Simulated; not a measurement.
CH6FGeIn at 2 levels of theory: results, times and hardware

CH6FGeIn has 10 atoms, and is taken here as neutral and with spin multiplicity 1. A run at the CCSD(T)/def2-SVP level (116 basis functions) needed 29 s, on 2 threads of an Arm Neoverse V1. Every run below took under a minute.

Neighbour distances include: In–Ge 3.05 Å, In–F 2.21 Å, Ge–F 1.99 Å, Ge–C 2.02 Å. Single points, run with an electronic-structure code. Settings: core potential. Each run used 2 threads of an Arm Neoverse V1.

Method   Basis                       Energy (hartree)  Correlation energy (hartree)  Wall time  Notes
MP2      def2-TZVPP (244 functions)  −2406.42117       −0.98219                      11 s       15 frozen orbitals
CCSD(T)  def2-SVP (116 functions)    −2405.71139       −0.71477                      29 s       15 frozen orbitals

No ratio is drawn from the two times, since the runs differ in settings.

The CCSD(T)/def2-SVP run was launched with:
    dft run input.yaml --threads 2 --pin off --max-ram 4350MiB --events-out events.jsonl --progress --plain --runs-dir runs

Each time is the wall time of a single run on a shared host, where other jobs can slow it. The times of the program are those of a development build of December 2026. Unless noted, its times include a search for a lower state from other starts. The results hold for the settings shown, and need not be converged.
